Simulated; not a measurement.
# Si2H3ClF: results and run times by method

Si2H3ClF (SMILES F[Si+]([SiH3])Cl) has 7 atoms, and is taken here with a charge of +1 and with spin multiplicity 3, which need not be its ground state. A run at the PBE0/def2-TZVPD level (199 basis functions) finished in 11 s, on 2 threads of an Intel Xeon Platinum 8259CL (Cascade Lake).

Neighbour distances: Si–Cl 1.98 Å, Si–Si 2.40 Å, Si–F 1.58 Å, Si–H 1.47 Å. Single point, run with an electronic-structure code. Settings: def2-TZVPD (199 functions); unrestricted. PBE0 took 11 s on 2 threads of an Intel Xeon Platinum 8259CL (Cascade Lake). Result: energy −1140.05304 hartree.

Another geometry was used too. Neighbour distances: Si–Cl 1.94 Å, Si–Si 2.39 Å, Si–F 1.59 Å, Si–H 1.46 to 1.47 Å. Single point, run with an electronic-structure code. Settings: def2-SVP (83 functions); unrestricted; no search from other starts. r²SCAN-D4 took 2.4 s on 2 threads of an Intel Xeon Platinum 8259CL (Cascade Lake). Result: energy −1139.91007 hartree.

The PBE0/def2-TZVPD run was launched with `dft run input.yaml --threads 2 --pin off --max-ram 4350MiB --events-out events.jsonl --progress --plain --runs-dir runs`.

Each time is the wall time of a single run on a shared host, where other jobs can slow it. The program was a development build of December 2026, and later builds may differ in speed. Unless noted, its times include a search for a lower state from other starts. Results belong to these settings; their convergence is not shown here.
